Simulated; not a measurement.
# Timings for Ga5Sb2As3: PBE, r²SCAN and more

The system is a crystal of composition Ga5Sb2As3. A run at the r²SCAN level (10 atoms, 12×12×12 k mesh) needed 21 min, on 4 threads of an Intel Xeon at 2.5 GHz (Skylake/Cascade Lake).

Cell: 10 atoms, space group I-4m2, edges of 15.138 Å, angles of 164.1°, 164.1° and 22.6°, 26.16 Å³ per atom. Single points with forces and stress, run with an electronic-structure code. Settings: no spin polarisation.

| Method | Basis | k mesh | Gap (eV) | Pressure (GPa) | Largest force (eV/Å) | Wall time | Hardware | Notes |
| --- | --- | --- | --- | --- | --- | --- | --- | --- |
| LDA | PAW, 420 eV | 12×12×12 | none | −4.2 | 0.030 | 12 min | 4 threads, Intel Xeon at 2.5 GHz (Skylake/Cascade Lake) | also bands on a path, DOS, Bader charges, populations and fields on a grid |
| PBE | PAW, 420 eV | 6×6×6 | none | 0.0 | 0.002 | 18 s | 4 threads, Arm Neoverse V1 |  |
| r²SCAN | PAW, 500 eV | 12×12×12 | 0.12 | −2.3 | 0.016 | 21 min | 4 threads, Intel Xeon at 2.5 GHz (Skylake/Cascade Lake) | also bands on a path, DOS, Bader charges, populations and fields on a grid |

No ratio to PBE is drawn for r²SCAN, since the runs differ in hardware and settings.

The r²SCAN run was launched with `dft run input.yaml --threads 4 --pin off --max-ram 8192MiB --backend cpu --events-out ev --progress --plain --runs-dir out`.

Times are wall-clock times, each measured once on a host shared with other jobs, which makes it rough. The program was a development build of December 2026, and later builds may differ in speed. Gaps are read on the k mesh, which can miss the band edges. The results hold for the settings shown, and need not be converged.
